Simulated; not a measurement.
# The cost of calculations on MgSiPH4F

MgSiPH4F (SMILES [F][Mg][PH][SiH3]) has 8 atoms, and is taken here as neutral and with spin multiplicity 1. A run at the CCSD(T)/def2-TZVP level (161 basis functions) needed 44 s, on 2 threads of an Arm Neoverse V1. Every run below took under a minute.

Neighbour distances include: Si–P 2.26 Å, Mg–P 2.44 Å, Mg–F 1.76 Å, P–H 1.44 Å. Single points, computed with an electronic-structure code. Hardware for each run: 2 threads of an Arm Neoverse V1.

| Method | Basis | Energy (hartree) | Correlation energy (hartree) | HOMO–LUMO gap (eV) | Dipole (D) | Wall time | Notes |
| --- | --- | --- | --- | --- | --- | --- | --- |
| PBE0 | def2-TZVPD (197 functions) | −932.86839 | – | 5.64 | 1.34 | 6.3 s | also forces |
| CCSD(T) | def2-TZVP (161 functions) | −931.98985 | −0.79137 | – | – | 44 s | 12 frozen orbitals |

No ratio is drawn from the two times, since the runs differ in settings.

Another geometry was used too. Neighbour distances include: Si–P 2.24 Å, Mg–P 2.39 Å, Mg–F 1.72 Å, P–H 1.40 Å. Single point, run with an electronic-structure code. Settings: def2-SVP (88 functions); no search from other starts. r²SCAN-D4 took 1.8 s on 2 threads of an Arm Neoverse V1. Result: energy −932.76487 hartree.

The CCSD(T)/def2-TZVP run was launched with `dft run input.yaml --threads 2 --pin off --max-ram 4350MiB --events-out events.jsonl --progress --plain --runs-dir runs`.

Each time is the wall time of a single run on a host shared with other jobs, which makes it rough. The times of the program are those of a development build of December 2026. Unless noted, its times include a search for a lower state from other starts. The results hold for the settings shown, and need not be converged.
